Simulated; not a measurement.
# What LDA and CCSD(T) cost for C7H20N2Si2

C7H20N2Si2 (SMILES C[Si](C)(C)N=CN[Si](C)(C)C) has 31 atoms, and is taken here as neutral and with spin multiplicity 1. A run at the CCSD(T)/def2-TZVPP level (643 basis functions) finished in 85 s, on one NVIDIA H100 GPU and 11 threads of an AMD EPYC 7R13 (Zen 3).

Neighbour distances include: Si–N 1.73 to 1.77 Å, Si–C 1.86 to 1.88 Å, C–N 1.27 to 1.36 Å, N–H 1.01 Å. Single points, run with an electronic-structure code. Hardware for each run: one NVIDIA H100 GPU and 11 threads of an AMD EPYC 7R13 (Zen 3).

| Method | Basis | Energy (hartree) | Correlation energy (hartree) | HOMO–LUMO gap (eV) | Dipole (D) | Wall time | Notes |
| --- | --- | --- | --- | --- | --- | --- | --- |
| LDA | def2-TZVPP (643 functions) | −961.72207 | – | 4.60 | – | 2.0 s |  |
| revPBE-D4 | def2-TZVPP (643 functions) | −967.41761 | – | 4.74 | – | 2.1 s |  |
| B97M-V | def2-TZVPP (643 functions) | −967.43873 | – | 5.41 | – | 2.9 s |  |
| r²SCAN-D4 | def2-TZVPP (643 functions) | −967.31077 | – | 5.20 | 2.06 | 2.7 s | also forces |
| HSE06-D4 | def2-TZVPP (643 functions) | −966.85462 | – | 6.30 | – | 2.5 s |  |
| PBE0-D4 | def2-TZVPP (643 functions) | −966.89308 | – | 7.08 | – | 2.0 s |  |
| r²SCAN0-D4 | def2-TZVPP (643 functions) | −967.26869 | – | 7.42 | – | 2.3 s |  |
| PBE-QIDH | def2-TZVPP (643 functions) | −966.64952 | – | – | – | 3.5 s | 19 frozen orbitals |
| MP2 | def2-QZVPP (1253 functions) | −965.83514 | −2.00667 | – | – | 7.0 s | 19 frozen orbitals |
| RPA@PBE | def2-TZVPP (643 functions) | −966.83029 | −3.15699 | – | – | 3.8 s | 19 frozen orbitals |
| CCSD(T) | def2-TZVPP (643 functions) | −965.86460 | −2.07235 | – | – | 85 s | 19 frozen orbitals |

No ratio to LDA/def2-TZVPP is drawn for the higher levels, because of different settings or a GPU on a shared host.

The CCSD(T)/def2-TZVPP run was launched with `dft run in.yaml --threads 11 --pin off --events-out ev --progress --plain --max-ram 120832MiB --backend cuda --devices 0, --max-vram 75GiB`.

Times are wall-clock times, each measured once on a host shared with other jobs, which makes it rough. The times of the program are those of a development build of December 2026. Unless noted, its times include a search for a lower state from other starts. The results hold for the settings shown, and need not be converged.
